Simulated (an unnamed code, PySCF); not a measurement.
C5H12O: results and run times by method

C5H12O (SMILES CCOC(C)C) has 18 atoms, and is taken here as neutral and with spin multiplicity 1. An NMR calculation at the PBE0/def2-TZVP level (258 basis functions) needed 30 s in PySCF, on 1 thread of an Arm Neoverse V2.

Neighbour distances: C–O 1.40 to 1.41 Å, C–C 1.51 to 1.52 Å, C–H 1.10 to 1.11 Å. NMR calculations, computed with PySCF 2.14.0 (with in-house routines). Settings: density fitting.

Method  Basis                      Mean C shielding (ppm)  Mean H shielding (ppm)  HOMO–LUMO gap (eV)  Wall time  Hardware                   Notes
PBE     pcSseg-1 (162 functions)   138.5                   29.48                   6.30                37 s       1 thread, Arm Neoverse N1
PBE0    def2-TZVP (258 functions)  146.3                   29.83                   8.47                30 s       1 thread, Arm Neoverse V2  also field gradients

No ratio is drawn from the two times, since the runs differ in hardware and settings.

Another geometry was used too. Neighbour distances: C–O 1.41 to 1.42 Å, C–C 1.52 to 1.53 Å, C–H 1.09 to 1.10 Å. Single point, run with the unnamed code. Settings: def2-SVP (144 functions); no search from other starts. r²SCAN-D4 result: energy −272.60620 hartree.

The r²SCAN-D4/def2-SVP run was launched with:
    dft run input.yaml --threads 2 --pin off --max-ram 4350MiB --events-out events.jsonl --progress --plain --runs-dir runs

Times are wall-clock times, each measured once on a shared host, where other jobs can slow it. The unnamed code was a development build of December 2026. The results hold for the settings shown, and need not be converged.
